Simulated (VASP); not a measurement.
# What LDA and r²SCAN cost for Li

The system is a periodic cell of composition Li. A run at the r²SCAN level (16 atoms, 2×2×2 k mesh) needed 7.1 min in VASP, with 1 MPI rank on an Intel Xeon 6975P-C (Granite Rapids).

Cell: 16 atoms, space group P1, edges of 7.313 Å, angles of 90°, 24.44 Å³ per atom. Single point with forces and stress, computed with VASP 6.6.1. Settings: plane waves to 520 eV with PAW (Li_sv); a 2×2×2 k mesh; no spin polarisation. r²SCAN took 7.1 min with 1 MPI rank on an Intel Xeon 6975P-C (Granite Rapids). Result: no gap, largest force 0.249 eV/Å.

The time of r²SCAN includes a first step with PBE, which took 59 s.

Another cell: 16 atoms, space group P1, edges of 7.205 Å, angles of 90°, 23.38 Å³ per atom. Single point with forces, stress and fields on a grid, run with VASP 6.6.1. Settings: plane waves to 520 eV with PAW (Li_sv); a 3×3×3 k mesh; no spin polarisation. LDA took 2.9 min with 1 MPI rank on an Intel Xeon Platinum 8559C (Emerald Rapids). Result: no gap, largest force 0.323 eV/Å.

Each step of the r²SCAN run was launched with `mpirun -np 1 vasp_std > vasp.out`.

Times are wall-clock times, each measured once on a host shared with other jobs, which makes it rough. The results hold for the settings shown, and need not be converged.
